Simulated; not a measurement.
# How long does CCSD(T) take for Si2H3ClF?

Si2H3ClF (SMILES F[SiH2][SiH+]Cl) has 7 atoms, and is taken here with a charge of +1 and with spin multiplicity 1. A run at the CCSD(T)/def2-TZVP level (160 basis functions) took 19 s, on 2 threads of an Intel Xeon Platinum 8259CL (Cascade Lake). Every run below took under a minute.

Neighbour distances: Si–Cl 1.95 Å, Si–Si 2.39 Å, Si–F 1.60 Å, Si–H 1.45 to 1.47 Å. Single points, run with an electronic-structure code. Hardware for each run: 2 threads of an Intel Xeon Platinum 8259CL (Cascade Lake).
- r²SCAN-D4 (def2-SVP, 83 functions; no search from other starts): 1.4 s; energy −1140.05951 hartree, HOMO–LUMO gap 3.41 eV
- HF (STO-3G, 35 functions): 0.20 s; energy −1125.41199 hartree

No ratio is drawn from the two times, since the runs differ in settings.

Another geometry was used too. Neighbour distances: Si–Cl 1.99 Å, Si–Si 2.42 Å, Si–F 1.60 Å, Si–H 1.47 to 1.48 Å. Single point, run with an electronic-structure code. Settings: def2-TZVP (160 functions). CCSD(T) (16 frozen orbitals) took 19 s on 2 threads of an Intel Xeon Platinum 8259CL (Cascade Lake). Result: energy −1139.14475 hartree, correlation energy −0.70353 hartree.

The CCSD(T)/def2-TZVP run was launched with `dft run input.yaml --threads 2 --pin off --max-ram 4350MiB --events-out events.jsonl --progress --plain --runs-dir runs`.

Times are wall-clock times, each measured once on a shared host, where other jobs can slow it. The times of the program are those of a development build of December 2026. Unless noted, its times include a search for a lower state from other starts. Results belong to these settings; their convergence is not shown here.
